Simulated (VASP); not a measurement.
# Be3Se2S at 3 levels of theory: results, times and hardware

The system is a crystal of composition Be3Se2S. A run at the HSE06 level (6 atoms, 6×6×6 k mesh) took 40 min in VASP, with 4 MPI ranks on an Intel Xeon 6975P-C (Granite Rapids).

Cell: 6 atoms, space group Imm2, edges of 6.221 Å, angles of 146.4°, 60° and 131.8°, 16.38 Å³ per atom. Single points with forces and stress, run with VASP 6.6.1. Settings: plane waves to 520 eV with PAW (Be, S, Se); no spin polarisation.
- PBE (8×8×8 mesh; also bands on a path): 2.3 min with 4 MPI ranks on an Intel Xeon 6975P-C (Granite Rapids); gap 2.68 eV, pressure 0.0 GPa, largest force 0.003 eV/Å
- r²SCAN (8×8×8 mesh): 10 min with 2 MPI ranks on an Intel Xeon Platinum 8259CL (Cascade Lake); gap 3.14 eV, pressure −0.5 GPa, largest force 0.043 eV/Å
- HSE06 (6×6×6 mesh; PRECFOCK = Fast): 40 min with 4 MPI ranks on an Intel Xeon 6975P-C (Granite Rapids); gap 3.56 eV, pressure −1.7 GPa, largest force 0.045 eV/Å

No ratio to PBE is drawn for r²SCAN or HSE06, since the runs differ in hardware or settings. The gap is 0.46 eV wider with r²SCAN than with PBE. The time of HSE06 includes a first step with PBE, which took 23 s.

Each step of the HSE06 run was launched with `mpirun -np 4 vasp_std > vasp.out`.

Each time is the wall time of a single run on a host shared with other jobs, which makes it rough. Gaps are read on the k mesh, which can miss the band edges. Results belong to these settings; their convergence is not shown here.
